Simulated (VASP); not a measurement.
# Cs2Hg at 3 levels of theory: results, times and hardware

The system is a crystal of composition Cs2Hg. A run at the r²SCAN level (3 atoms, 8×8×8 k mesh) needed 10 min in VASP, with 1 MPI rank on an Intel Xeon.

Cell: 3 atoms, space group Fm-3m, edges of 6.661 Å, angles of 60°, 69.66 Å³ per atom. Single points, run with VASP 6.6.1. Settings: an 8×8×8 k mesh; no spin polarisation. Each run used 1 MPI rank on an Intel Xeon.

| Method | Basis | Gap (eV) | Pressure (GPa) | Wall time |
| --- | --- | --- | --- | --- |
| PBE-D4 | PAW (Cs_sv, Hg), 500 eV | none | −0.2 | 1.7 min |
| PBEsol | PAW (Cs_sv, Hg), 500 eV | none | −0.5 | 1.9 min |
| r²SCAN | PAW (Cs_sv, Hg), 550 eV | none | −0.2 | 10 min |

No ratio to PBE-D4 is drawn for r²SCAN, since the runs differ in settings. The time of r²SCAN includes a first step with PBE, which took 2.3 min.

Each step of the r²SCAN run was launched with `mpirun -np 1 vasp_std > vasp.out`.

Times are wall-clock times, each measured once on a shared host, where other jobs can slow it. The results hold for the settings shown, and need not be converged.
